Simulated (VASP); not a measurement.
How long does r²SCAN take for YCo2?

The system is a crystal of composition YCo2. A relaxation of cell and atoms at the r²SCAN level (6 atoms, 4×4×4 k mesh) took 6.4 min in VASP, with 1 MPI rank on an Intel Xeon 6975P-C (Granite Rapids).

Starting cell: 6 atoms, space group Fd-3m, edges of 5.163 Å, angles of 60°, 16.22 Å³ per atom. Relaxations of cell and atoms, computed with VASP 6.6.1. Settings: plane waves to 600 eV with PAW (Co, Y_sv); a 4×4×4 k mesh; no spin polarisation. Each one ran with 1 MPI rank on an Intel Xeon 6975P-C (Granite Rapids).

Method  Relaxed volume (Å³/atom)  Gap (eV)  Wall time
PBEsol  14.29                     none      2.7 min
r²SCAN  14.65                     none      6.4 min

No cost ratio is given, since the runs differ in settings. The cell relaxes to 14.65 Å³ per atom with r²SCAN, against 14.29 with PBEsol. The time of r²SCAN includes a first step with PBE, which took 30 s.

Each step of the r²SCAN run was launched with:
    mpirun -np 1 vasp_std > vasp.out

Times are wall-clock times, each measured once on a shared host, where other jobs can slow it. Results belong to these settings; their convergence is not shown here.
